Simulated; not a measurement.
# What r²SCAN and CCSD(T) cost for C3H6Cu

C3H6Cu (SMILES [CH2][CH+][Cu-][CH3]) has 10 atoms, and is taken here as neutral and with spin multiplicity 2. A run at the CCSD(T)/def2-SVP level (103 basis functions) took 84 s, on 2 threads of an Arm Neoverse V1. Every run below took under five minutes.

Neighbour distances: Cu–C 1.91 to 1.94 Å, C–C 1.33 Å, C–H 1.09 to 1.10 Å. Single points, run with an electronic-structure code. Settings: unrestricted. Hardware for each run: 2 threads of an Arm Neoverse V1.

| Method | Basis | Energy (hartree) | Correlation energy (hartree) | Dipole (D) | Wall time | Notes |
| --- | --- | --- | --- | --- | --- | --- |
| PBE0 | def2-TZVPD (213 functions) | −1758.01200 | – | 0.96 | 16 s | also forces |
| MP2 | def2-TZVPP (241 functions) | −1757.27152 | −1.27712 | – | 52 s | 8 frozen orbitals |
| CCSD(T) | def2-SVP (103 functions) | −1756.45259 | −0.82827 | – | 84 s | 8 frozen orbitals |

No ratio to PBE0/def2-TZVPD is drawn for MP2/def2-TZVPP or CCSD(T)/def2-SVP, since the runs differ in settings. The T1 diagnostic reaches 0.061, so coupled cluster is less dependable here than usual.

Another geometry was used too. Neighbour distances: Cu–C 1.93 to 1.98 Å, C–C 1.32 Å, C–H 1.08 to 1.10 Å. Single point, computed with an electronic-structure code. Settings: def2-SVP (103 functions); unrestricted; no search from other starts. r²SCAN-D4 took 4.5 s on 2 threads of an Arm Neoverse V1. Result: energy −1757.94882 hartree.

The CCSD(T)/def2-SVP run was launched with `dft run input.yaml --threads 2 --pin off --max-ram 4350MiB --events-out events.jsonl --progress --plain --runs-dir runs`.

Times are wall-clock times, each measured once on a shared host, where other jobs can slow it. The program was a development build of December 2026, and later builds may differ in speed. Unless noted, its times include a search for a lower state from other starts. Results belong to these settings; their convergence is not shown here.
